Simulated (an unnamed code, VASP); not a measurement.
# RhSbSe at 2 levels of theory: results, times and hardware

The system is a crystal of composition RhSbSe. A relaxation of cell and atoms at the r²SCAN+rVV10 level (6 atoms, 6×6×4 k mesh) needed 28 min in VASP, with 1 MPI rank on an Intel Xeon.

Starting cell: 6 atoms, space group P6_3/mmc, edges of 4.220, 4.220 and 7.653 Å, angles of 90°, 90° and 120°, 19.67 Å³ per atom. Relaxation of cell and atoms, computed with VASP 6.6.1. Settings: plane waves to 550 eV with PAW (Rh_pv, Sb, Se); a 6×6×4 k mesh; no spin polarisation. r²SCAN+rVV10 took 28 min with 1 MPI rank on an Intel Xeon. Result: relaxed volume 20.07 Å³/atom, no gap.

The time of r²SCAN+rVV10 includes a first relaxation with PBE, which took 4.8 min.

Starting cell: 6 atoms, space group P1, edges of 4.138, 4.167 and 7.694 Å, angles of 91°, 89.5° and 118.8°, 19.37 Å³ per atom. Relaxation of cell and atoms, computed with the unnamed code. Settings: plane waves to 420 eV with PAW; a 6×6×2 k mesh; no spin polarisation; PBEsol. Result: relaxed volume 20.06 Å³/atom, no gap.

Each step of the r²SCAN+rVV10 run was launched with `mpirun -np 1 vasp_std > vasp.out`.

Times are wall-clock times, each measured once on a shared host, where other jobs can slow it. The unnamed code was a development build of December 2026. Results belong to these settings; their convergence is not shown here.
